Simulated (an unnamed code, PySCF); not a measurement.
# C5H9NO at 4 levels of theory: results, times and hardware

C5H9NO (SMILES C=CCC(=O)NC) has 16 atoms, and is taken here as neutral and with spin multiplicity 1. A run at the CCSD(T)/def2-SVP level (143 basis functions) finished in 29 s in the unnamed code, on 4 threads of an Arm Neoverse V1.

Neighbour distances include: C–O 1.22 Å, C–N 1.36 to 1.45 Å, C–C 1.34 to 1.54 Å, N–H 1.01 Å. Single points, run with the unnamed code. Each run used 4 threads of an Arm Neoverse V1.

| Method | Basis | Energy (hartree) | Correlation energy (hartree) | Wall time | Notes |
| --- | --- | --- | --- | --- | --- |
| MP2 | def2-TZVPP (343 functions) | −325.27594 | −1.26400 | 8.4 s | 7 frozen orbitals |
| CCSD(T) | def2-SVP (143 functions) | −324.77034 | −1.12525 | 29 s | 7 frozen orbitals |

No ratio is drawn from the two times, since the runs differ in settings.

Another geometry was used too. Neighbour distances include: C–O 1.21 Å, C–N 1.35 to 1.44 Å, C–C 1.32 to 1.53 Å, N–H 1.01 Å. TDDFT calculation with polarisability, computed with PySCF 2.14.0 (with in-house routines). Settings: def2-SVPD (215 functions); density fitting; PBE0 (6 singlets and 2 triplets). Result: lowest singlet excitation 5.53 eV, HOMO–LUMO gap 6.90 eV.

Neighbour distances include: C–O 1.21 Å, C–N 1.35 to 1.44 Å, C–C 1.32 to 1.53 Å, N–H 1.01 Å. Single point, run with the unnamed code. Settings: def2-SVP (143 functions); no search from other starts. r²SCAN-D4 took 1.9 s on 4 threads of an Arm Neoverse V1. Result: energy −325.48761 hartree.

The CCSD(T)/def2-SVP run was launched with `dft run input.yaml --threads 4 --pin off --max-ram 7830MiB --events-out events.jsonl --progress --plain --runs-dir runs`.

Each time is the wall time of a single run on a host shared with other jobs, which makes it rough. The unnamed code was a development build of December 2026, and later builds may differ in speed. Unless noted, its times include a search for a lower state from other starts. Results belong to these settings; their convergence is not shown here.
